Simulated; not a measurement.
# Timings for C2GeO: HF and r²SCAN

C2GeO (SMILES [C]=[C]=[Ge]=[O]) has 4 atoms, and is taken here as neutral and with spin multiplicity 1. A run at the r²SCAN-D4/def2-SVP level (74 basis functions) took 3.9 s, on 1 thread of an Arm Neoverse N1. Every run below took under ten seconds.

Neighbour distances: Ge–O 1.58 Å, Ge–C 2.10 Å, C–C 1.19 Å. Single points, computed with an electronic-structure code. Each one ran with 1 thread of an Arm Neoverse N1.
- r²SCAN-D4 (def2-SVP, 74 functions; no search from other starts): 3.9 s; energy −2227.72020 hartree
- HF (STO-3G, 33 functions): 0.56 s; energy −2200.06403 hartree

No ratio is drawn from the two times, since the runs differ in settings.

The r²SCAN-D4/def2-SVP run was launched with `dft run input.yaml --threads 1 --pin off --max-ram 2610MiB --events-out events.jsonl --progress --plain --runs-dir runs`.

Each time is the wall time of a single run on a host shared with other jobs, which makes it rough. The program was a development build of December 2026, and later builds may differ in speed. Unless noted, its times include a search for a lower state from other starts. The results hold for the settings shown, and need not be converged.
